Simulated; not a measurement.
# BGe2: results and run times by method

BGe2 has 3 atoms, and is taken here with a charge of +1 and with spin multiplicity 5, which need not be its ground state. A run at the RPA@PBE/cc-pVTZ level (116 basis functions) took 3.2 s, on one NVIDIA H100 GPU and 2 threads of an AMD EPYC 7R13 (Zen 3).

Neighbour distances: B–Ge 2.03 Å. Single points, computed with an electronic-structure code. Settings: unrestricted.

| Method | Basis | Energy (hartree) | Correlation energy (hartree) | Wall time | Hardware | Notes |
| --- | --- | --- | --- | --- | --- | --- |
| BLYP | cc-pVTZ (116 functions) | −4178.62183 | – | 3.2 s | 1 × NVIDIA H100 + 2 threads, AMD EPYC 7R13 (Zen 3) |  |
| PBE | cc-pVTZ (116 functions) | −4177.83441 | – | 2.2 s | 1 × NVIDIA H100 + 2 threads, AMD EPYC 7R13 (Zen 3) |  |
| r²SCAN | cc-pVTZ (116 functions) | −4178.45510 | – | 2.8 s | 1 × NVIDIA H100 + 2 threads, AMD EPYC 7R13 (Zen 3) |  |
| HF | cc-pVTZ (116 functions) | −4175.11283 | – | 18 s | 1 thread, AMD EPYC 7R13 (Zen 3) |  |
| B3LYP | cc-pVTZ (116 functions) | −4178.58755 | – | 2.6 s | 1 × NVIDIA H100 + 2 threads, AMD EPYC 7R13 (Zen 3) |  |
| PBE0 | cc-pVTZ (116 functions) | −4177.93329 | – | 2.8 s | 1 × NVIDIA H100 + 2 threads, AMD EPYC 7R13 (Zen 3) |  |
| ωB97M-V | cc-pVTZ (116 functions) | −4178.24950 | – | 4.8 s | 1 × NVIDIA H100 + 2 threads, AMD EPYC 7R13 (Zen 3) |  |
| B2PLYP | cc-pVTZ (116 functions) | −4177.64344 | – | 3.2 s | 1 × NVIDIA H100 + 2 threads, AMD EPYC 7R13 (Zen 3) | 29 frozen orbitals |
| MP2 | cc-pVDZ (68 functions) | −4175.15859 | −0.18970 | 8.0 s | 1 thread, Intel Xeon Platinum 8488C (Sapphire Rapids) | 19 frozen orbitals; no search from other starts; also forces |
| RPA@PBE | cc-pVTZ (116 functions) | −4175.47495 | −0.41432 | 3.2 s | 1 × NVIDIA H100 + 2 threads, AMD EPYC 7R13 (Zen 3) | 29 frozen orbitals |

No ratio to PBE/cc-pVTZ is drawn for the higher levels, because of different hardware or settings or searches for a lower state. A busy host probably lengthened the run of BLYP/cc-pVTZ.

The RPA@PBE/cc-pVTZ run was launched with `dft run in.yaml --threads 2 --pin off --events-out ev --progress --plain --max-ram 16896MiB --backend cuda --devices 0, --max-vram 18GiB`.

Each time is the wall time of a single run on a host shared with other jobs, which makes it rough. Other jobs may have used the GPU too. The program was a development build of December 2026, and later builds may differ in speed. Unless noted, its times include a search for a lower state from other starts. The results hold for the settings shown, and need not be converged.
